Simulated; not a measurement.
How long does CCSD(T) take for C6H6N2?

C6H6N2 (SMILES C#Cc1cc(C)[nH]n1) has 14 atoms, and is taken here as neutral and with spin multiplicity 1. A run at the CCSD(T)/def2-SVP level (142 basis functions) finished in 95 s, on 2 threads of an Intel Xeon at 2.5 GHz (Skylake/Cascade Lake).

Neighbour distances include: N–N 1.33 Å, C–N 1.33 to 1.36 Å, C–C 1.21 to 1.49 Å, N–H 1.01 Å. Single points, computed with an electronic-structure code. Hardware for each run: 2 threads of an Intel Xeon at 2.5 GHz (Skylake/Cascade Lake).

Method   Basis                       Energy (hartree)  Correlation energy (hartree)  Wall time  Notes
MP2      def2-TZVPP (332 functions)  −340.98278        −1.34815                      45 s       8 frozen orbitals
CCSD(T)  def2-SVP (142 functions)    −340.45175        −1.19660                      95 s       8 frozen orbitals

No cost ratio is given, since the runs differ in settings.

Another geometry was used too. Neighbour distances include: N–N 1.33 Å, C–N 1.33 to 1.36 Å, C–C 1.20 to 1.48 Å, N–H 1.01 Å. Single point, computed with an electronic-structure code. Settings: def2-SVP (142 functions); no search from other starts. r²SCAN-D4 took 4.8 s on 2 threads of an Intel Xeon at 2.5 GHz (Skylake/Cascade Lake). Result: energy −341.21973 hartree, HOMO–LUMO gap 4.96 eV.

The CCSD(T)/def2-SVP run was launched with:
    dft run input.yaml --threads 2 --pin off --max-ram 5220MiB --events-out events.jsonl --progress --plain --runs-dir runs

Each time is the wall time of a single run on a host shared with other jobs, which makes it rough. The times of the program are those of a development build of December 2026. Unless noted, its times include a search for a lower state from other starts. The results hold for the settings shown, and need not be converged.
